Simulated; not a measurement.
The cost of calculations on FeCd15Si16P32

The system is a supercell of composition FeCd15Si16P32 with a charge of +1 per cell. A run at the HSE06 level (64 atoms, 1×1×1 shifted k mesh) finished in 46 s, on one NVIDIA GB200 GPU and 8 threads of an Arm Neoverse V2.

Cell: 64 atoms, edges of 11.289, 11.289 and 10.501 Å, angles of 90°, 20.91 Å³ per atom. Single point with forces, populations and analysis of states, run with an electronic-structure code. Settings: plane waves to 420 eV with PAW; a 1×1×1 shifted k mesh; spin-polarised; symmetry off. HSE06 took 46 s on one NVIDIA GB200 GPU and 8 threads of an Arm Neoverse V2. Result: largest force 0.843 eV/Å.

At one k point in this cell, the results of HSE06 may be off. The forces show that the atoms are well away from equilibrium.

Starting cell: 64 atoms, edges of 11.289, 11.289 and 10.501 Å, angles of 90°, 20.91 Å³ per atom. Its atoms' positions may differ from those above. Relaxation of the atoms, run with an electronic-structure code. Further output: populations. Settings: plane waves to 420 eV with PAW; a 1×1×1 shifted k mesh; spin-polarised; symmetry off. PBEsol took 9.3 s on one NVIDIA GB200 GPU and 8 threads of an Arm Neoverse V2. Result: gap 0.10 eV, net moment 4.99 μB.

The HSE06 run was launched with:
    dft run in.yaml --threads 8 --pin off --max-ram 118750MiB --runs-dir r --events-out ev --progress --plain --backend cuda --devices 0, --max-vram 170GiB

Each time is the wall time of a single run on a host shared with other jobs, which makes it rough. Other jobs may have used the GPU too. The times of the program are those of a development build of December 2026. With spin, its times can include a search for a lower state. Gaps lie between the cell's highest filled and lowest empty level on the k mesh. Results belong to these settings; their convergence is not shown here.
